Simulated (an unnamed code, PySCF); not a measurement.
# HfCl2F2 at 15 levels of theory: results, times and hardware

HfCl2F2 (SMILES [F][Hf]([F])([Cl])[Cl]) has 5 atoms, and is taken here as neutral and with spin multiplicity 1. A run at the CCSD(T)/def2-TZVPP level (202 basis functions) took 2.0 min in the unnamed code, on 4 threads of an Arm Neoverse V1.

Neighbour distances: Hf–Cl 2.33 Å, Hf–F 1.89 Å. Single points, computed with the unnamed code. Settings: core potential. Each run used 4 threads of an Arm Neoverse V1.

| Method | Basis | Energy (hartree) | Correlation energy (hartree) | HOMO–LUMO gap (eV) | Dipole (D) | Wall time | Notes |
| --- | --- | --- | --- | --- | --- | --- | --- |
| LDA | def2-TZVPP (202 functions) | −1164.22717 | – | 5.84 | – | 1.1 s |  |
| BLYP-D4 | def2-TZVPP (202 functions) | −1168.54951 | – | 5.91 | – | 1.9 s |  |
| B97M-V | def2-TZVPP (202 functions) | −1168.27529 | – | 6.68 | – | 8.0 s |  |
| r²SCAN-D4 | def2-TZVPP (202 functions) | −1168.46307 | – | 6.54 | 0.03 | 4.9 s | also forces |
| BHLYP-D4 | def2-TZVPP (202 functions) | −1168.40673 | – | 10.47 | – | 2.5 s |  |
| HSE06-D4 | def2-TZVPP (202 functions) | −1168.04657 | – | 7.43 | – | 3.0 s |  |
| PBE0-D4 | def2-TZVPP (202 functions) | −1168.07109 | – | 8.21 | – | 2.7 s |  |
| B2PLYP | def2-TZVPP (202 functions) | −1168.11312 | – | – | – | 4.5 s | 12 frozen orbitals |
| MP2 | def2-QZVPP (335 functions) | −1167.19304 | −1.32569 | – | – | 9.0 s | 12 frozen orbitals |
| RPA@PBE | def2-TZVPP (202 functions) | −1167.55587 | −1.80756 | – | – | 4.7 s | 12 frozen orbitals |
| CCSD(T) | def2-TZVPP (202 functions) | −1167.08760 | −1.25586 | – | – | 2.0 min | 12 frozen orbitals |

On like hardware and at like settings, B2PLYP/def2-TZVPP took about 4.1 times as long as LDA/def2-TZVPP, RPA@PBE/def2-TZVPP about 4.2 times and CCSD(T)/def2-TZVPP about 110 times. No ratio to LDA/def2-TZVPP is drawn for r²SCAN-D4/def2-TZVPP or MP2/def2-QZVPP, since the runs differ in settings.

Neighbour distances: Hf–Cl 2.33 Å, Hf–F 1.89 Å. Single points, run with PySCF 2.14.0. Settings: core potential. Each one ran with 1 thread of an Intel Xeon at 2.7 GHz.

| Method | Basis | Energy (hartree) | Correlation energy (hartree) | HOMO–LUMO gap (eV) | Dipole (D) | Notes |
| --- | --- | --- | --- | --- | --- | --- |
| BLYP | def2-SVP (96 functions) | −1167.95810 | – | 5.92 | 0.01 | also forces |
| HF | def2-SVP (96 functions) | −1165.24296 | – | 14.79 | 0.07 | also forces |
| PBE0 | def2-SVP (96 functions) | −1167.48958 | – | 8.20 | 0.03 | also forces |
| MP2 | def2-SVPD (135 functions) | −1166.18678 | −0.91702 | – | – | 12 frozen orbitals; also forces |
| CCSD | def2-SVPD (135 functions) | −1166.20234 | −0.93259 | – | – | 12 frozen orbitals |

At the same numerical settings on the same kind of machine, PBE0/def2-SVP took about as long as BLYP/def2-SVP. No ratio to BLYP/def2-SVP is drawn for MP2/def2-SVPD or CCSD/def2-SVPD, since the runs differ in settings. MP2/def2-SVPD gives 98 % of the correlation energy of CCSD/def2-SVPD.

The CCSD(T)/def2-TZVPP run was launched with `dft run in.yaml --threads 4 --pin off --events-out ev --progress --plain --max-ram 10444MiB`.

Times are wall-clock times, each measured once on a host shared with other jobs, which makes it rough. The times of the unnamed code are those of a development build of December 2026. Unless noted, its times include a search for a lower state from other starts. The results hold for the settings shown, and need not be converged.
